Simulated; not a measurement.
# LiSiHO3 at 2 levels of theory: results, times and hardware

LiSiHO3 has 6 atoms, and is taken here as neutral and with spin multiplicity 1. A run at the r²SCAN-D4/def2-SVP level (74 basis functions) took 4.2 s, on 1 thread of an Intel Xeon at 2.5 GHz (Skylake/Cascade Lake). Every run below took under ten seconds.

Neighbour distances include: Si–O 1.58 to 1.68 Å, Li–Si 2.64 Å, O–O 1.44 Å, Li–O 1.65 to 2.29 Å. Single points, computed with an electronic-structure code. Hardware for each run: 1 thread of an Intel Xeon at 2.5 GHz (Skylake/Cascade Lake).
- r²SCAN-D4 (def2-SVP, 74 functions; no search from other starts): 4.2 s; energy −522.87283 hartree
- HF (STO-3G, 30 functions): 1.2 s; energy −515.08405 hartree

No cost ratio is given, since the runs differ in settings.

The r²SCAN-D4/def2-SVP run was launched with `dft run input.yaml --threads 1 --pin off --max-ram 2610MiB --events-out events.jsonl --progress --plain --runs-dir runs`.

Times are wall-clock times, each measured once on a shared host, where other jobs can slow it. The program was a development build of December 2026, and later builds may differ in speed. Unless noted, its times include a search for a lower state from other starts. Results belong to these settings; their convergence is not shown here.
